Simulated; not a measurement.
# GeICl2 at 3 levels of theory: results, times and hardware

GeICl2 (SMILES [Cl][Ge]([Cl])[I]) has 4 atoms, and is taken here as neutral and with spin multiplicity 2. A run at the PBE0/def2-SVP level (94 basis functions) finished in 27 s, on 1 thread of an Arm Neoverse V2. Every run below took under a minute.

Neighbour distances: Ge–I 2.53 Å, Ge–Cl 2.15 Å. Single points with forces, run with an electronic-structure code. Settings: def2-SVP (94 functions); unrestricted; core potential. Each one ran with 1 thread of an Arm Neoverse V2.
- PBE: 20 s; energy −3293.95330 hartree, dipole 0.92 D
- HF: 9.6 s; energy −3290.57195 hartree, dipole 1.50 D
- PBE0: 27 s; energy −3294.10505 hartree, dipole 1.12 D

No ratio to PBE is drawn for PBE0, because of searches for a lower state.

The PBE0 run was launched with `dft run input.yaml --threads 1 --pin off --max-ram 2610MiB --events-out events.jsonl --progress --plain --runs-dir runs`.

Each time is the wall time of a single run on a shared host, where other jobs can slow it. The program was a development build of December 2026, and later builds may differ in speed. Unless noted, its times include a search for a lower state from other starts. Results belong to these settings; their convergence is not shown here.
